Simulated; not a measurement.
C3H5FO2: results and run times by method

C3H5FO2 (SMILES OC1(F)COC1) has 11 atoms, and is taken here as neutral and with spin multiplicity 1. A run at the CCSD(T)/def2-TZVPP level (256 basis functions) needed 3.9 min, on 4 threads of an Arm Neoverse V1.

Neighbour distances include: C–F 1.35 Å, C–O 1.38 to 1.44 Å, C–C 1.53 Å, O–H 0.96 Å. Single points, computed with an electronic-structure code. Each one ran with 4 threads of an Arm Neoverse V1.

Method     Basis                       Energy (hartree)  Correlation energy (hartree)  HOMO–LUMO gap (eV)  Dipole (D)  Wall time  Notes
PBE-D4     def2-TZVPP (256 functions)  −367.33185        –                             6.05                1.47        2.6 s      also forces
r²SCAN-D4  def2-TZVPP (256 functions)  −367.54425        –                             7.03                1.50        4.6 s      also forces
PBE0-D4    def2-TZVPP (256 functions)  −367.34136        –                             8.60                –           2.6 s
ωB97M-V    def2-TZVPP (256 functions)  −367.61111        –                             12.46               1.51        11 s       also forces
ωB97X-V    def2-TZVPP (256 functions)  −367.61400        –                             12.99               –           7.5 s
B2PLYP     def2-TZVPP (256 functions)  −367.46975        –                             –                   –           5.5 s      6 frozen orbitals
MP2        def2-QZVPP (492 functions)  −367.10627        −1.30499                      –                   –           25 s       6 frozen orbitals
CCSD(T)    def2-TZVPP (256 functions)  −367.06788        −1.28293                      –                   –           3.9 min    6 frozen orbitals

On like hardware and at like settings, r²SCAN-D4/def2-TZVPP took about 1.8 times as long as PBE-D4/def2-TZVPP, and ωB97M-V/def2-TZVPP about 4.3 times. No ratio to PBE-D4/def2-TZVPP is drawn for the other higher levels, since the runs differ in settings.

The CCSD(T)/def2-TZVPP run was launched with:
    dft run in.yaml --threads 4 --pin off --events-out ev --progress --plain --max-ram 10444MiB

Times are wall-clock times, each measured once on a shared host, where other jobs can slow it. The program was a development build of December 2026, and later builds may differ in speed. Unless noted, its times include a search for a lower state from other starts. Results belong to these settings; their convergence is not shown here.
